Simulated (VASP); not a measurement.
# NaPH4O5: results and run times by method

The system is a periodic cell of composition NaPH4O5. A run at the r²SCAN level (44 atoms, 3×3×3 k mesh) took 29 min in VASP, with 1 MPI rank on an Intel Xeon 6975P-C (Granite Rapids).

Cell: 44 atoms, space group Pna2_1, edges of 7.646, 7.877 and 7.557 Å, angles of 90°, 10.34 Å³ per atom. Single points with forces, stress and field gradients, computed with VASP 6.6.1. Settings: plane waves to 520 eV with PAW (H, Na_pv, O, P); a 3×3×3 k mesh; no spin polarisation. Hardware for each run: 1 MPI rank on an Intel Xeon 6975P-C (Granite Rapids).

| Method | Gap (eV) | Pressure (GPa) | Largest force (eV/Å) | Wall time |
| --- | --- | --- | --- | --- |
| PBE | 5.24 | 0.0 | 0.034 | 10 min |
| r²SCAN | 5.80 | −4.3 | 0.731 | 29 min |

No ratio is drawn from the two times, since the runs differ in settings. The gap is 0.56 eV wider with r²SCAN than with PBE. The time of r²SCAN includes a first step with PBE, which took 7.1 min.

Each step of the r²SCAN run was launched with `mpirun -np 1 vasp_std > vasp.out`.

Each time is the wall time of a single run on a shared host, where other jobs can slow it. Gaps are read on the k mesh, which can miss the band edges. Results belong to these settings; their convergence is not shown here.
